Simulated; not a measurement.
# C2H4AlSi: results and run times by method

C2H4AlSi (SMILES [CH]1=C[SiH][AlH]1) has 8 atoms, and is taken here as neutral and with spin multiplicity 2. A run at the CCSD(T)/def2-SVP level (84 basis functions) finished in 13 s, on 2 threads of an Intel Xeon at 2.5 GHz (Skylake/Cascade Lake). Every run below took under a minute.

Neighbour distances include: Al–Si 2.40 Å, Si–C 1.90 Å, Al–C 1.96 Å, C–C 1.37 Å. Single points, run with an electronic-structure code. Settings: unrestricted. Each one ran with 2 threads of an Intel Xeon at 2.5 GHz (Skylake/Cascade Lake).

| Method | Basis | Energy (hartree) | Correlation energy (hartree) | Dipole (D) | Wall time | Notes |
| --- | --- | --- | --- | --- | --- | --- |
| PBE0 | def2-TZVPD (196 functions) | −610.15775 | – | 0.81 | 14 s | also forces |
| MP2 | def2-TZVPP (202 functions) | −609.35539 | −0.47755 | – | 17 s | 12 frozen orbitals |
| CCSD(T) | def2-SVP (84 functions) | −609.06131 | −0.45510 | – | 13 s | 12 frozen orbitals |

No ratio to PBE0/def2-TZVPD is drawn for MP2/def2-TZVPP or CCSD(T)/def2-SVP, since the runs differ in settings.

Another geometry was used too. Neighbour distances include: Al–Si 2.40 Å, Si–C 1.91 Å, Al–C 1.99 Å, C–C 1.35 Å. Single point, run with an electronic-structure code. Settings: def2-SVP (84 functions); unrestricted; no search from other starts. r²SCAN-D4 took 4.8 s on 2 threads of an Intel Xeon at 2.5 GHz (Skylake/Cascade Lake). Result: energy −610.11531 hartree.

The CCSD(T)/def2-SVP run was launched with `dft run input.yaml --threads 2 --pin off --max-ram 4350MiB --events-out events.jsonl --progress --plain --runs-dir runs`.

Each time is the wall time of a single run on a shared host, where other jobs can slow it. The program was a development build of December 2026, and later builds may differ in speed. Unless noted, its times include a search for a lower state from other starts. The results hold for the settings shown, and need not be converged.
